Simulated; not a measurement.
# In2GaAlN4 at 2 levels of theory: results, times and hardware

The system is a crystal of composition In2GaAlN4. A relaxation of cell and atoms at the r²SCAN level (16 atoms, 6×6×6 k mesh) finished in 8.6 min, on 2 threads of an Arm Neoverse V1.

Starting cell: 16 atoms, space group Ima2, edges of 6.662 Å, angles of 60°, 13.07 Å³ per atom. Relaxation of cell and atoms, computed with an electronic-structure code. Settings: plane waves to 500 eV with PAW; a 6×6×6 k mesh; no spin polarisation. r²SCAN took 8.6 min on 2 threads of an Arm Neoverse V1. Result: relaxed volume 13.12 Å³/atom, gap 1.14 eV.

Starting cell: 16 atoms, space group Ima2, edges of 6.657 Å, angles of 60°, 13.04 Å³ per atom. Relaxation of cell and atoms, computed with an electronic-structure code. Settings: plane waves to 420 eV with PAW; an 8×8×8 k mesh; no spin polarisation. PBEsol took 8.2 min on 2 threads of a virtual AMD Turin (Zen 5). Result: relaxed volume 13.08 Å³/atom, gap 0.76 eV.

The r²SCAN run was launched with `dft run input.yaml --threads 2 --pin off --max-ram 5120MiB --backend cpu --events-out ev --progress --plain --runs-dir out`.

Each time is the wall time of a single run on a host shared with other jobs, which makes it rough. The times of the program are those of a development build of December 2026. Gaps are read on the k mesh, which can miss the band edges. Results belong to these settings; their convergence is not shown here.
